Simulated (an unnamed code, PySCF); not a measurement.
C3H11BN2O at 13 levels of theory: results, times and hardware

C3H11BN2O (SMILES CC(C)OB(N)N) has 18 atoms, and is taken here as neutral and with spin multiplicity 1. A run at the CCSD(T)/def2-TZVPP level (371 basis functions) needed 21 s in the unnamed code, on one NVIDIA H100 GPU and 2 threads of an AMD EPYC 7R13 (Zen 3).

Neighbour distances include: C–O 1.41 Å, B–O 1.38 Å, C–C 1.51 to 1.52 Å, B–N 1.42 Å. Single points, computed with the unnamed code. Hardware for each run: one NVIDIA H100 GPU and 2 threads of an AMD EPYC 7R13 (Zen 3).

Method     Basis                       Energy (hartree)  Correlation energy (hartree)  HOMO–LUMO gap (eV)  Dipole (D)  Wall time  Notes
LDA        def2-TZVPP (371 functions)  −327.94526        –                             5.39                –           14 s
BLYP-D4    def2-TZVPP (371 functions)  −330.68377        –                             5.23                –           10 s
B97M-V     def2-TZVPP (371 functions)  −330.76924        –                             5.93                –           9.5 s
r²SCAN-D4  def2-TZVPP (371 functions)  −330.60800        –                             6.39                1.37        10 s       also forces
BHLYP-D4   def2-TZVPP (371 functions)  −330.62220        –                             9.52                –           11 s
HSE06-D4   def2-TZVPP (371 functions)  −330.39514        –                             6.83                –           10 s
PBE0-D4    def2-TZVPP (371 functions)  −330.41448        –                             7.60                –           10 s
B2PLYP     def2-TZVPP (371 functions)  −330.51975        –                             –                   –           11 s       7 frozen orbitals
MP2        def2-QZVPP (729 functions)  −330.12557        −1.37484                      –                   –           13 s       7 frozen orbitals
RPA@PBE    def2-TZVPP (371 functions)  −330.74797        −2.08283                      –                   –           16 s       7 frozen orbitals
CCSD(T)    def2-TZVPP (371 functions)  −330.12492        −1.39025                      –                   –           21 s       7 frozen orbitals

No ratio to LDA/def2-TZVPP is drawn for the higher levels, because of different settings or a GPU on a shared host.

Another geometry was used too. Neighbour distances include: C–O 1.41 Å, B–O 1.37 Å, C–C 1.53 Å, B–N 1.41 to 1.42 Å. NMR calculations with field gradients, run with PySCF 2.14.0 (with in-house routines). Settings: density fitting. Each run used 1 thread of an Arm Neoverse V1.

Method  Basis                     Mean C shielding (ppm)  Mean H shielding (ppm)  HOMO–LUMO gap (eV)  Notes
revPBE  cc-pVDZ (153 functions)   154.3                   30.30                   5.87                continuum solvent, benzene
PBE0    pcSseg-1 (174 functions)  146.3                   30.15                   7.93                also fields on a grid

The CCSD(T)/def2-TZVPP run was launched with:
    dft run in.yaml --threads 2 --pin off --events-out ev --progress --plain --max-ram 32768MiB --backend cuda --devices 0, --max-vram 18GiB

Each time is the wall time of a single run on a shared host, where other jobs can slow it. Other jobs may have used the GPU too. The times of the unnamed code are those of a development build of December 2026. Unless noted, its times include a search for a lower state from other starts. The results hold for the settings shown, and need not be converged.
